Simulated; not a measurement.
Ga2H3OCl at 2 levels of theory: results, times and hardware

Ga2H3OCl (SMILES [OH][Ga+][GaH2-][Cl]) has 7 atoms, and is taken here as neutral and with spin multiplicity 1. A run at the r²SCAN-D4/def2-SVP level (111 basis functions) took 1.1 s, on 2 threads of an Intel Xeon 6975P-C (Granite Rapids). Every run below took under ten seconds.

Neighbour distances include: Ga–Ga 2.86 Å, Ga–Cl 2.07 Å, Ga–O 1.72 Å, Ga–H 1.57 Å. Single points, computed with an electronic-structure code. Each one ran with 2 threads of an Intel Xeon 6975P-C (Granite Rapids).

Method     Basis                     Energy (hartree)  HOMO–LUMO gap (eV)  Wall time  Notes
r²SCAN-D4  def2-SVP (111 functions)  −4386.22809       4.59                1.1 s      no search from other starts
HF         STO-3G (53 functions)     −4331.97797       –                   0.28 s

No cost ratio is given, since the runs differ in settings.

The r²SCAN-D4/def2-SVP run was launched with:
    dft run input.yaml --threads 2 --pin off --max-ram 4350MiB --events-out events.jsonl --progress --plain --runs-dir runs

Times are wall-clock times, each measured once on a host shared with other jobs, which makes it rough. The times of the program are those of a development build of December 2026. Unless noted, its times include a search for a lower state from other starts. The results hold for the settings shown, and need not be converged.
